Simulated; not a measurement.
# The cost of calculations on Ga7AlO12

The system is a periodic cell of composition Ga7AlO12. A run at the r²SCAN level (120 atoms, 1×1×1 shifted k mesh) finished in 13 s, on one NVIDIA H100 GPU and 4 threads of an AMD EPYC 7R13 (Zen 3). Every run below took under a minute.

Cell: 120 atoms, space group P1, edges of 12.225, 9.097 and 11.576 Å, angles of 90°, 103.8° and 90°, 10.42 Å³ per atom. Single point with forces, populations and analysis of states, run with an electronic-structure code. Settings: plane waves to 500 eV with PAW; a 1×1×1 shifted k mesh; no spin polarisation; symmetry off. r²SCAN took 13 s on one NVIDIA H100 GPU and 4 threads of an AMD EPYC 7R13 (Zen 3). Result: gap 4.08 eV, largest force 0.145 eV/Å.

Starting cell: 120 atoms, space group P1, edges of 12.222, 9.096 and 11.579 Å, angles of 90°, 103.8° and 90°, 10.42 Å³ per atom. Relaxation of the atoms and part of the cell, computed with an electronic-structure code. Further output: populations. Settings: plane waves to 420 eV with PAW; a 1×1×1 shifted k mesh; no spin polarisation; symmetry off. PBEsol took 12 s on one NVIDIA H100 GPU and 4 threads of an AMD EPYC 7R13 (Zen 3). Result: relaxed volume 10.42 Å³/atom, gap 3.35 eV.

The r²SCAN run was launched with `dft run in.yaml --threads 4 --pin off --max-ram 42750MiB --runs-dir r --events-out ev --progress --plain --backend cuda --devices 0, --max-vram 37GiB`.

Times are wall-clock times, each measured once on a host shared with other jobs, which makes it rough. Other jobs may have used the GPU too. The times of the program are those of a development build of December 2026. Gaps are read on the k mesh, which can miss the band edges. The results hold for the settings shown, and need not be converged.
